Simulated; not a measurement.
# Timings for B3F2: PBE, CCSD(T) and more

B3F2 has 5 atoms, and is taken here as neutral and with spin multiplicity 4, which need not be its ground state. A run at the CCSD(T)/def2-TZVPP level (155 basis functions) finished in 56 s, on 4 threads of an Arm Neoverse V1, building on an earlier run. Every run below took under a minute.

Neighbour distances: B–F 1.30 to 1.32 Å, B–B 1.57 to 1.65 Å. Single points, computed with an electronic-structure code. Settings: unrestricted; no search from other starts; started from an earlier run. Hardware for each run: 4 threads of an Arm Neoverse V1.

| Method | Basis | Energy (hartree) | Correlation energy (hartree) | Wall time | Notes |
| --- | --- | --- | --- | --- | --- |
| PBE-D4 | def2-TZVP (155 functions) | −273.96001 | – | 1.4 s |  |
| r²SCAN-D4 | def2-TZVP (155 functions) | −274.13861 | – | 2.9 s |  |
| HF | def2-TZVP (155 functions) | −272.99631 | – | 0.80 s |  |
| PBE0-D4 | def2-TZVP (155 functions) | −273.96884 | – | 1.6 s |  |
| r²SCAN0-D4 | def2-TZVP (155 functions) | −274.10514 | – | 3.1 s |  |
| ωB97M-V | def2-TZVP (155 functions) | −274.17985 | – | 4.4 s |  |
| MP2 | def2-TZVP (155 functions) | −273.69608 | −0.69977 | 1.1 s | 5 frozen orbitals |
| RPA@PBE | def2-TZVP (155 functions) | −274.07859 | −1.14118 | 2.3 s | 5 frozen orbitals |
| CCSD(T) | def2-TZVPP (155 functions) | −273.74635 | −0.75004 | 56 s | 5 frozen orbitals |

No ratio to PBE-D4/def2-TZVP is drawn for the higher levels, because of different settings or a start from an earlier run.

The CCSD(T)/def2-TZVPP run was launched with `dft run in.yaml --threads 4 --pin off --events-out ev --progress --plain --max-ram 3916MiB`.

Times are wall-clock times, each measured once on a host shared with other jobs, which makes it rough. The times of the program are those of a development build of December 2026. The results hold for the settings shown, and need not be converged.
